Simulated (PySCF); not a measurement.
# C5H6O2 at 2 levels of theory: results, times and hardware

C5H6O2 (SMILES C=CC=CC(=O)O) has 13 atoms, and is taken here as neutral and with spin multiplicity 1. A run at the ωB97X-D3(BJ)/ma-def2-TZVP level (281 basis functions) took 32 s in PySCF, on 1 thread of an Intel Xeon Platinum 8259CL (Cascade Lake).

Neighbour distances: C–O 1.21 to 1.34 Å, C–C 1.34 to 1.47 Å, O–H 0.97 Å, C–H 1.09 to 1.10 Å. Single points, run with PySCF 2.14.0 (with in-house routines). Settings: ma-def2-TZVP (281 functions); density fitting. Each run used 1 thread of an Intel Xeon Platinum 8259CL (Cascade Lake).

| Method | Energy (hartree) | HOMO–LUMO gap (eV) | Dipole (D) | Wall time | Notes |
| --- | --- | --- | --- | --- | --- |
| HF | −342.68270 | 10.52 | 2.27 | 8.8 s |  |
| ωB97X-D3(BJ) | −344.82376 | 9.47 | 1.93 | 32 s | also fields on a grid |

No ratio is drawn from the two times, since the runs differ in settings.

Each time is the wall time of a single run on a host shared with other jobs, which makes it rough. The results hold for the settings shown, and need not be converged.
